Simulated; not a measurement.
# Na2HfO3 at 2 levels of theory: results, times and hardware

The system is a crystal of composition Na2HfO3. A run at the r²SCAN level (12 atoms, 6×6×6 k mesh) finished in 84 s, on 1 thread of an Intel Xeon Platinum 8375C (Ice Lake).

Cell: 12 atoms, space group C2/c, edges of 5.651, 5.651 and 5.596 Å, angles of 102.6°, 102.6° and 115.1°, 12.31 Å³ per atom. Single points with forces and stress, computed with an electronic-structure code. Settings: a 6×6×6 k mesh; no spin polarisation. Hardware for each run: 1 thread of an Intel Xeon Platinum 8375C (Ice Lake).

| Method | Basis | Gap (eV) | Pressure (GPa) | Largest force (eV/Å) | Wall time | Notes |
| --- | --- | --- | --- | --- | --- | --- |
| PBE | PAW, 420 eV | 4.22 | 0.0 | 0.003 | 3.0 min | also bands on a path, DOS, populations and fields on a grid |
| r²SCAN | PAW, 500 eV | 4.74 | −4.3 | 0.186 | 84 s |  |

No ratio is drawn from the two times, since the runs differ in settings.

The r²SCAN run was launched with `dft run input.yaml --threads 1 --pin off --max-ram 2560MiB --backend cpu --events-out ev --progress --plain --runs-dir out`.

Each time is the wall time of a single run on a host shared with other jobs, which makes it rough. The times of the program are those of a development build of December 2026. Gaps are read on the k mesh, which can miss the band edges. Results belong to these settings; their convergence is not shown here.
